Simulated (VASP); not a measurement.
# How long does r²SCAN take for Sc2Cl6?

The system is a disordered cell of composition Sc2Cl6. A run at the r²SCAN level (8 atoms, 3×4×3 shifted k mesh) finished in 5.3 min in VASP, with 1 MPI rank on an Intel Xeon 6975P-C (Granite Rapids). Every run below took under ten minutes.

Cell: 8 atoms, edges of 6.789, 6.431 and 6.191 Å, angles of 63.1°, 88.6° and 83.6°, 29.93 Å³ per atom. Single point with forces and stress, run with VASP 6.6.1. Settings: plane waves to 520 eV with PAW (Cl, Sc_sv); a 2×3×3 k mesh; no spin polarisation. PBE took 1.7 min with 1 MPI rank on an Intel Xeon Platinum 8488C (Sapphire Rapids). Result: gap 1.60 eV, pressure 0.6 GPa, largest force 5.541 eV/Å.

The forces show that the atoms are well away from equilibrium.

Another structure of this composition: 8 atoms, edges of 7.319, 5.321 and 6.129 Å, angles of 94.5°, 88.9° and 83.9°, 29.56 Å³ per atom. Single point with forces, stress and fields on a grid, computed with VASP 6.6.1. Settings: plane waves to 440 eV with PAW (Cl, Sc_sv); a 3×4×3 shifted k mesh; no spin polarisation. r²SCAN took 5.3 min with 1 MPI rank on an Intel Xeon 6975P-C (Granite Rapids). Result: gap 0.09 eV, pressure −6.1 GPa, largest force 3.621 eV/Å.

The forces show that the atoms are well away from equilibrium. The time of r²SCAN includes a first step with PBE, which took 1.8 min.

Each step of the r²SCAN run was launched with `mpirun -np 1 vasp_std > vasp.out`.

Times are wall-clock times, each measured once on a shared host, where other jobs can slow it. Gaps lie between the cell's highest filled and lowest empty level on the k mesh. The results hold for the settings shown, and need not be converged.
